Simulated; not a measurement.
How long does r²SCAN take for BaSr7Sn8O24?

The system is a periodic cell of composition BaSr7Sn8O24. A run at the r²SCAN level (40 atoms, 1×1×1 shifted k mesh) took 17 s, on 7 threads of an Arm Neoverse V2. Every run below took under a minute.

Starting cell: 40 atoms, edges of 8.132 Å, angles of 90°, 13.44 Å³ per atom. Relaxation of the atoms and part of the cell, run with an electronic-structure code. Further output: populations. Settings: plane waves to 420 eV with PAW; a 1×1×1 shifted k mesh; no spin polarisation; symmetry off. PBEsol took 54 s on 7 threads of an Arm Neoverse V2. Result: relaxed volume 13.33 Å³/atom, gap 2.96 eV.

Another cell: 40 atoms, edges of 8.109 Å, angles of 90°, 13.33 Å³ per atom. Single point with forces, populations and analysis of states, computed with an electronic-structure code. Settings: plane waves to 500 eV with PAW; a 1×1×1 shifted k mesh; no spin polarisation; symmetry off. r²SCAN took 17 s on 7 threads of an Arm Neoverse V2. Result: gap 3.66 eV, largest force 0.148 eV/Å.

The r²SCAN run was launched with:
    dft run in.yaml --threads 7 --pin off --max-ram 13300MiB --runs-dir r --events-out ev --progress --plain

Times are wall-clock times, each measured once on a host shared with other jobs, which makes it rough. The times of the program are those of a development build of December 2026. Gaps are read on the k mesh, which can miss the band edges. The 1×1×1 mesh is coarse, and a denser one would cost more. Results belong to these settings; their convergence is not shown here.
